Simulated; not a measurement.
Timings for C5H6F2: LDA, CCSD(T) and more

C5H6F2 (SMILES FC1=CCC(F)C1) has 13 atoms, and is taken here as neutral and with spin multiplicity 1. A run at the CCSD(T)/def2-TZVPP level (301 basis functions) finished in 19 min, on 4 threads of an Arm Neoverse V2.

Neighbour distances: C–F 1.33 to 1.39 Å, C–C 1.32 to 1.53 Å, C–H 1.08 to 1.10 Å. Single points, run with an electronic-structure code. Each run used 4 threads of an Arm Neoverse V2.

Method      Basis                       Energy (hartree)  Correlation energy (hartree)  HOMO–LUMO gap (eV)  Dipole (D)  Wall time  Notes
LDA         def2-TZVPP (301 functions)  −390.90515        –                             5.36                –           1.6 s
revPBE-D4   def2-TZVPP (301 functions)  −393.87461        –                             5.45                –           2.8 s
B97M-V      def2-TZVPP (301 functions)  −393.90252        –                             5.99                –           12 s
r²SCAN-D4   def2-TZVPP (301 functions)  −393.76991        –                             5.88                1.89        6.0 s      also forces
HF          def2-SVPD (194 functions)   −391.40454        –                             –                   –           0.80 s
HSE06-D4    def2-TZVPP (301 functions)  −393.53236        –                             6.87                –           4.0 s
PBE0-D4     def2-TZVPP (301 functions)  −393.55228        –                             7.66                –           3.8 s
r²SCAN0-D4  def2-TZVPP (301 functions)  −393.72528        –                             7.94                –           6.5 s
B2PLYP      def2-TZVPP (301 functions)  −393.68152        –                             –                   –           8.0 s      7 frozen orbitals
MP2         def2-QZVPP (579 functions)  −393.26723        −1.40458                      –                   –           39 s       7 frozen orbitals
RPA@PBE     def2-TZVPP (301 functions)  −393.82145        −2.05054                      –                   –           7.5 s      7 frozen orbitals
CCSD(T)     def2-TZVPP (301 functions)  −393.23837        −1.39263                      –                   –           19 min     7 frozen orbitals

On like hardware and at like settings, B2PLYP/def2-TZVPP took about 5.0 times as long as LDA/def2-TZVPP, RPA@PBE/def2-TZVPP about 4.7 times and CCSD(T)/def2-TZVPP about 720 times. No ratio to LDA/def2-TZVPP is drawn for r²SCAN-D4/def2-TZVPP or MP2/def2-QZVPP, since the runs differ in settings.

The CCSD(T)/def2-TZVPP run was launched with:
    dft run in.yaml --threads 4 --pin off --events-out ev --progress --plain --max-ram 11315MiB

Times are wall-clock times, each measured once on a host shared with other jobs, which makes it rough. The program was a development build of December 2026, and later builds may differ in speed. Unless noted, its times include a search for a lower state from other starts. Results belong to these settings; their convergence is not shown here.
